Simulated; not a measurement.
# Ga12As11H32 at 3 levels of theory: results, times and hardware

Ga12As11H32 has 55 atoms, and is taken here as neutral and with spin multiplicity 2. A run at the PBE0-D4/def2-SVP level (896 basis functions) took 42 s, on one NVIDIA H100 GPU and 11 threads of an AMD EPYC 7R13 (Zen 3). Every run below took under a minute.

Neighbour distances: Ga–As 2.42 to 2.54 Å, As–H 1.52 to 1.53 Å, Ga–H 1.58 to 1.60 Å. Single points, run with an electronic-structure code. Settings: def2-SVP (896 functions); unrestricted; no search from other starts; density fitting. Each run used one NVIDIA H100 GPU and 11 threads of an AMD EPYC 7R13 (Zen 3).

| Method | Energy (hartree) | Wall time | Notes |
| --- | --- | --- | --- |
| BLYP-D4 | −47708.06032 | 20 s | started from an earlier run |
| PBE-D4 | −47699.52020 | 18 s | started from an earlier run |
| PBE0-D4 | −47700.76288 | 42 s |  |

No ratio to PBE-D4 is drawn for PBE0-D4, since the runs differ in settings.

The PBE0-D4 run was launched with `dft run in.yaml --threads 11 --pin off --events-out ev --progress --plain --max-ram 174080MiB --backend cuda --devices 0, --max-vram 75GiB`.

Each time is the wall time of a single run on a shared host, where other jobs can slow it. The times of the program are those of a development build of December 2026. The results hold for the settings shown, and need not be converged.
